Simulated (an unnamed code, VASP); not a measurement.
# How long does HSE06 take for CaPbF6?

The system is a crystal of composition CaPbF6. A run at the HSE06 level (8 atoms, 4×4×4 k mesh) needed 60 s in the unnamed code, on one NVIDIA H100 GPU and 2 threads of an AMD EPYC 7R13 (Zen 3).

Cell: 8 atoms, space group Fm-3m, edges of 6.096 Å, angles of 60°, 20.02 Å³ per atom. Single points with forces and stress, computed with the unnamed code. Settings: no spin polarisation.

| Method | Basis | k mesh | Gap (eV) | Pressure (GPa) | Largest force (eV/Å) | Wall time | Hardware | Notes |
| --- | --- | --- | --- | --- | --- | --- | --- | --- |
| PBE | PAW, 420 eV | 6×6×6 | 3.85 | 2.7 | 0.336 | 4.6 s | 2 threads, AMD EPYC 7R13 (Zen 3) | also bands on a path and fields on a grid |
| r²SCAN | PAW, 500 eV | 4×4×4 | 4.52 | 0.0 | 0.000 | 4.3 s | 2 threads, Arm Neoverse V2 |  |
| HSE06 | PAW, 420 eV | 4×4×4 | 5.99 | −0.3 | 0.243 | 60 s | 1 × NVIDIA H100 + 2 threads, AMD EPYC 7R13 (Zen 3) | also bands on a path |
| PBE0 | PAW, 420 eV | 4×4×4 | 6.77 | −0.3 | 0.245 | 58 s | 1 × NVIDIA H100 + 2 threads, AMD EPYC 7R13 (Zen 3) | also bands on a path |

No ratio to PBE is drawn for r²SCAN, HSE06 or PBE0, since the runs differ in hardware and settings.

Starting cell: 8 atoms, space group Fm-3m, edges of 6.064 Å, angles of 60°, 19.71 Å³ per atom. Relaxation of cell and atoms, computed with VASP 6.6.1. Settings: plane waves to 660 eV with PAW (Ca_sv, F, Pb_d); a 5×5×5 k mesh; no spin polarisation. r²SCAN result: relaxed volume 20.11 Å³/atom, gap 4.44 eV.

Each step of the r²SCAN (VASP) run was launched with `mpirun -np 1 vasp_std > vasp.out`.

Each time is the wall time of a single run on a host shared with other jobs, which makes it rough. Other jobs may have used the GPU too. The times of the unnamed code are those of a development build of December 2026. Gaps are read on the k mesh, which can miss the band edges. The results hold for the settings shown, and need not be converged.
